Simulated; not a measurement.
# Zn17Si16P32 at 2 levels of theory: results, times and hardware

The system is a supercell of composition Zn17Si16P32 with a charge of +2 per cell. A run at the HSE06 level (65 atoms, 1×1×1 shifted k mesh) needed 18 s, on one NVIDIA GB200 GPU and 8 threads of an Arm Neoverse V2. Every run below took under a minute.

Cell: 65 atoms, edges of 10.705, 10.705 and 10.445 Å, angles of 90°, 18.41 Å³ per atom. Single points with forces, populations and analysis of states, computed with an electronic-structure code. Settings: a 1×1×1 shifted k mesh; no spin polarisation; symmetry off. Each one ran with one NVIDIA GB200 GPU and 8 threads of an Arm Neoverse V2.

| Method | Basis | Gap (eV) | Largest force (eV/Å) | Wall time |
| --- | --- | --- | --- | --- |
| r²SCAN | PAW, 500 eV | 1.70 | 0.168 | 4.4 s |
| HSE06 | PAW, 420 eV | 2.23 | 0.368 | 18 s |

No cost ratio is given, since the runs differ in settings.

The HSE06 run was launched with `dft run in.yaml --threads 8 --pin off --max-ram 118750MiB --runs-dir r --events-out ev --progress --plain --backend cuda --devices 0, --max-vram 170GiB`.

Each time is the wall time of a single run on a host shared with other jobs, which makes it rough. Other jobs may have used the GPU too. The program was a development build of December 2026, and later builds may differ in speed. Gaps lie between the cell's highest filled and lowest empty level on the k mesh. The results hold for the settings shown, and need not be converged.
